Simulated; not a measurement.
# Timings for FeCl3: PBE and r²SCAN

The system is a crystal of composition FeCl3. A relaxation of cell and atoms at the r²SCAN level (4 atoms, 6×6×4 k mesh) needed 2.7 min, on 1 thread of an Arm Neoverse V2. Every run below took under five minutes.

Starting cell: 4 atoms, space group P6/mmm, edges of 5.157, 5.157 and 5.443 Å, angles of 90°, 90° and 120°, 31.34 Å³ per atom. Relaxations of cell and atoms, run with an electronic-structure code. Further output: populations. Settings: a 6×6×4 k mesh; spin-polarised.
- PBE (plane waves to 420 eV with PAW): 77 s on 1 thread of an Intel Xeon Platinum 8259CL (Cascade Lake); relaxed volume 22.76 Å³/atom, no gap, net moment 4.48 μB
- r²SCAN (plane waves to 500 eV with PAW): 2.7 min on 1 thread of an Arm Neoverse V2; relaxed volume 22.53 Å³/atom, no gap, net moment 4.95 μB

No ratio is drawn from the two times, since the runs differ in hardware and settings.

The r²SCAN run was launched with `dft run input.yaml --threads 1 --pin off --max-ram 3072MiB --backend cpu --events-out ev --progress --plain --runs-dir out`.

Each time is the wall time of a single run on a host shared with other jobs, which makes it rough. The program was a development build of December 2026, and later builds may differ in speed. Some runs may not have reached the lowest state. The results hold for the settings shown, and need not be converged.
